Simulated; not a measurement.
# How long does r²SCAN take for CoAu?

The system is a crystal of composition CoAu. A relaxation of cell and atoms at the r²SCAN level (2 atoms, 6×6×6 k mesh) took 27 s, on 1 thread of an Arm Neoverse V2.

Starting cell: 2 atoms, space group Pm-3m, edges of 3.205 Å, angles of 90°, 16.47 Å³ per atom. Relaxation of cell and atoms, run with an electronic-structure code. Further output: populations. Settings: plane waves to 500 eV with PAW; a 6×6×6 k mesh; spin-polarised. r²SCAN took 27 s on 1 thread of an Arm Neoverse V2. Result: relaxed volume 15.18 Å³/atom, no gap, net moment 2.08 μB.

Starting cell: 2 atoms, space group Pm-3m, edges of 3.172 Å, angles of 90°, 15.96 Å³ per atom. Relaxation of cell and atoms, computed with an electronic-structure code. Further output: populations. Settings: plane waves to 420 eV with PAW; a 6×6×6 k mesh; spin-polarised. PBEsol took 14 s on 1 thread of an Arm Neoverse V1. Result: relaxed volume 13.90 Å³/atom, no gap, net moment 1.85 μB.

The r²SCAN run was launched with `dft run input.yaml --threads 1 --pin off --max-ram 2560MiB --backend cpu --events-out ev --progress --plain --runs-dir out`.

Each time is the wall time of a single run on a host shared with other jobs, which makes it rough. The program was a development build of December 2026, and later builds may differ in speed. With spin, its times can include a search for a lower state. Some runs may not have reached the lowest state. The results hold for the settings shown, and need not be converged.
